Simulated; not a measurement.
# Timings for CH4As: PBE, CCSDT(Q) and more

CH4As has 6 atoms, and is taken here with a charge of +1 and with spin multiplicity 3, which need not be its ground state. A run at the CCSDT(Q)/cc-pVDZ level (61 basis functions) took 96 s, on 1 thread of an Arm Neoverse N1.

Neighbour distances: C–As 1.97 Å, As–H 1.53 Å, C–H 1.09 Å. Single points, computed with an electronic-structure code. Hardware for each run: 1 thread of an Arm Neoverse N1.

| Method | Basis | Energy (hartree) | Correlation energy (hartree) | Wall time | Notes |
| --- | --- | --- | --- | --- | --- |
| PBE | cc-pVDZ (61 functions) | −2275.55983 | – | 4.3 s | unrestricted |
| r²SCAN | cc-pVDZ (61 functions) | −2275.92125 | – | 9.0 s | unrestricted |
| HF | cc-pVDZ (61 functions) | −2274.01900 | – | 2.0 s | unrestricted |
| HSE06 | cc-pVDZ (61 functions) | −2275.63523 | – | 5.5 s | unrestricted |
| PBE0 | cc-pVDZ (61 functions) | −2275.63568 | – | 4.7 s | unrestricted |
| ωB97M-V | cc-pVDZ (61 functions) | −2275.79785 | – | 21 s | unrestricted |
| B2PLYP | cc-pVDZ (61 functions) | −2275.48590 | – | 7.5 s | 15 frozen orbitals; unrestricted |
| MP2 | cc-pVDZ (61 functions) | −2274.23548 | −0.21648 | 4.0 s | 15 frozen orbitals; unrestricted; also forces |
| RPA@PBE | cc-pVDZ (61 functions) | −2274.40141 | −0.41101 | 8.0 s | 15 frozen orbitals; unrestricted |
| SC-NEVPT2(12,7) | 6-31G (46 functions) | −2273.78762 | – | 2.6 s | frozen core; restricted open-shell; no search from other starts |
| CCSD(T) | cc-pVDZ (61 functions) | −2274.27792 | −0.25892 | 7.5 s | 15 frozen orbitals; unrestricted |
| CCSDT(Q) | cc-pVDZ (61 functions) | −2274.27926 | −0.26026 | 96 s | 15 frozen orbitals; unrestricted |

No ratio to PBE/cc-pVDZ is drawn for the higher levels, because of different settings or searches for a lower state. CCSDT(Q)/cc-pVDZ lies 1.34 millihartree below CCSD(T)/cc-pVDZ.

The CCSDT(Q)/cc-pVDZ run was launched with `dft run in.yaml --threads 1 --pin off --events-out ev --progress --plain --max-ram 2393MiB`.

Times are wall-clock times, each measured once on a shared host, where other jobs can slow it. The times of the program are those of a development build of December 2026. Unless noted, its times include a search for a lower state from other starts. The results hold for the settings shown, and need not be converged.
